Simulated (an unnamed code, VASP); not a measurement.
# The cost of calculations on Ti3SiO8

The system is a crystal of composition Ti3SiO8. A run at the HSE06 level (12 atoms, 4×4×4 k mesh) finished in 59 s in the unnamed code, on one NVIDIA H100 GPU and 2 threads of an AMD EPYC 7R13 (Zen 3).

Cell: 12 atoms, space group Cmmm, edges of 4.489, 4.489 and 5.787 Å, angles of 90°, 90° and 90.2°, 9.72 Å³ per atom. Single points with forces, stress and bands on a path, computed with the unnamed code. Settings: no spin polarisation. Each one ran with one NVIDIA H100 GPU and 2 threads of an AMD EPYC 7R13 (Zen 3).
- PBE (plane waves to 420 eV with PAW; 6×6×4 mesh): 6.4 s; gap 1.61 eV, pressure 6.1 GPa, largest force 0.112 eV/Å
- r²SCAN (plane waves to 500 eV with PAW; 6×6×4 mesh): 3.8 s; gap 1.97 eV, pressure 0.0 GPa, largest force 0.001 eV/Å
- HSE06 (plane waves to 420 eV with PAW; 4×4×4 mesh): 59 s; gap 3.15 eV, pressure −2.7 GPa, largest force 0.309 eV/Å
- PBE0 (plane waves to 420 eV with PAW; 4×4×4 mesh; also fields on a grid): 54 s; gap 3.92 eV, pressure −2.8 GPa, largest force 0.318 eV/Å

No ratio to PBE is drawn for r²SCAN, HSE06 or PBE0, since the runs differ in settings.

Starting cell: 12 atoms, space group Cmmm, edges of 4.537, 4.537 and 5.816 Å, angles of 90°, 90° and 89.8°, 9.98 Å³ per atom. Relaxations of cell and atoms, computed with VASP 6.6.1. Settings: a 6×6×4 k mesh; no spin polarisation.
- PBEsol (plane waves to 600 eV with PAW (O, Si, Ti_sv)): relaxed volume 9.70 Å³/atom, gap 1.53 eV
- r²SCAN (plane waves to 660 eV with PAW (O, Si, Ti_sv)): relaxed volume 9.74 Å³/atom, gap 1.97 eV

r²SCAN includes a first relaxation with PBE.

Each step of the r²SCAN (VASP) run was launched with `mpirun -np 1 vasp_std > vasp.out`.

Each time is the wall time of a single run on a shared host, where other jobs can slow it. Other jobs may have used the GPU too. The times of the unnamed code are those of a development build of December 2026. Gaps are read on the k mesh, which can miss the band edges. The results hold for the settings shown, and need not be converged.
